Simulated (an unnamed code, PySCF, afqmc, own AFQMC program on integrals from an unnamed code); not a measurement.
# What PBE cost for SiNH3

SiNH3 has 5 atoms, and is taken here as neutral and with spin multiplicity 3, which need not be its ground state.

Neighbour distances: Si–N 1.59 Å, Si–H 1.48 to 1.49 Å, N–H 1.01 Å. Single points, computed with the unnamed code. Settings: unrestricted.

| Method | Basis | Energy (hartree) | Correlation energy (hartree) | Dipole (D) | Wall time | Hardware | Notes |
| --- | --- | --- | --- | --- | --- | --- | --- |
| PBE | cc-pVDZ (47 functions) | −345.64411 | – | – | 4.2 s | 1 thread, AMD EPYC 7R13 (Zen 3) |  |
| B97M-V | cc-pVDZ (47 functions) | −345.78370 | – | – | 13 s | 1 thread, AMD EPYC 7R13 (Zen 3) |  |
| r²SCAN | cc-pVDZ (47 functions) | −345.81537 | – | 1.68 | 7.5 s | 1 thread, AMD EPYC 7R13 (Zen 3) | also forces |
| HF | cc-pVDZ (47 functions) | −344.98997 | – | – | 1.1 s | 1 thread, AMD EPYC 7R13 (Zen 3) |  |
| B3LYP | cc-pVDZ (47 functions) | −345.88924 | – | – | 3.6 s | 1 thread, AMD EPYC 7R13 (Zen 3) |  |
| PBE0 | cc-pVDZ (47 functions) | −345.68277 | – | 1.66 | 3.7 s | 1 thread, AMD EPYC 7R13 (Zen 3) | also forces |
| ωB97M-V | cc-pVDZ (47 functions) | −345.81319 | – | 1.67 | 13 s | 1 thread, AMD EPYC 7R13 (Zen 3) | also forces |
| B2PLYP | cc-pVDZ (47 functions) | −345.68105 | – | – | 2.8 s | 1 thread, AMD EPYC 7R13 (Zen 3) | 6 frozen orbitals |
| RPA@PBE | cc-pVDZ (47 functions) | −345.38172 | −0.40796 | – | 5.0 s | 1 thread, AMD EPYC 7R13 (Zen 3) | 6 frozen orbitals |
| CCSD(T) | cc-pVDZ (47 functions) | −345.24793 | −0.25797 | – | 10 s | 1 thread, AMD EPYC 7R13 (Zen 3) | 6 frozen orbitals; also forces |
| CCSD(T) | def2-QZVPP (217 functions) | −345.38464 | −0.33975 | – | 30 s | 1 × NVIDIA H100 + 1 thread, AMD EPYC 7R13 (Zen 3) | 6 frozen orbitals |
| CCSDT(Q) | cc-pVDZ (47 functions) | −345.24928 | −0.25931 | – | 5.5 s | 1 × NVIDIA H100 + 2 threads, AMD EPYC 7R13 (Zen 3) | 6 frozen orbitals |

No ratio to PBE/cc-pVDZ is drawn for the higher levels, because of different hardware or settings or searches for a lower state. CCSDT(Q)/cc-pVDZ lies 1.35 millihartree below CCSD(T)/cc-pVDZ.

The geometry is the same as above. Single point, run with afqmc (an in-house AFQMC program). Settings: cc-pVTZ (106 functions); unrestricted; 12 correlated electrons; integrals made beforehand. AFQMC/HF (phaseless, with the HF trial state; statistical error 1.04 millihartree) result: energy −345.35085 hartree.

A busy host probably lengthened the run of AFQMC/HF.

Another geometry was used too. Neighbour distances: Si–N 1.63 Å, Si–H 1.48 Å, N–H 1.02 Å. Single points, computed with PySCF 2.14.0 (with in-house routines). Settings: ma-def2-TZVP (94 functions); unrestricted. Each one ran with 1 thread of an Intel Xeon at 2.8 GHz.

| Method | Energy (hartree) | Correlation energy (hartree) | Dipole (D) | Notes |
| --- | --- | --- | --- | --- |
| HF | −345.04238 | – | 1.74 | density fitting |
| ωB97X-D3(BJ) | −345.96390 | – | 1.60 | density fitting |
| MP2 | −345.31334 | −0.27092 | – | 6 frozen orbitals |
| CCSD(T) | −345.35936 | −0.31694 | – | 6 frozen orbitals |

No ratio to HF is drawn for ωB97X-D3(BJ), MP2 or CCSD(T), because of different settings or a very short run. MP2 gives 85 % of the correlation energy of CCSD(T).

The AFQMC/HF/cc-pVTZ run was launched with `afqmc ham --method phaseless --trial hf --walkers 400 --populations 10 --least-time 40 --time-step 0.005 --steps-per-block 20 --equilibration-blocks 112 --max-blocks 4000 --target-error 0.0010500000000000002 --factor-cut 1e-05 --start spin_pure --seed 8350 --taylor-order 6`.

Each time is the wall time of a single run on a host shared with other jobs, which makes it rough. Other jobs may have used the GPU too. The times of the unnamed code are those of a development build of December 2026. Unless noted, its times include a search for a lower state from other starts. Results belong to these settings; their convergence is not shown here.
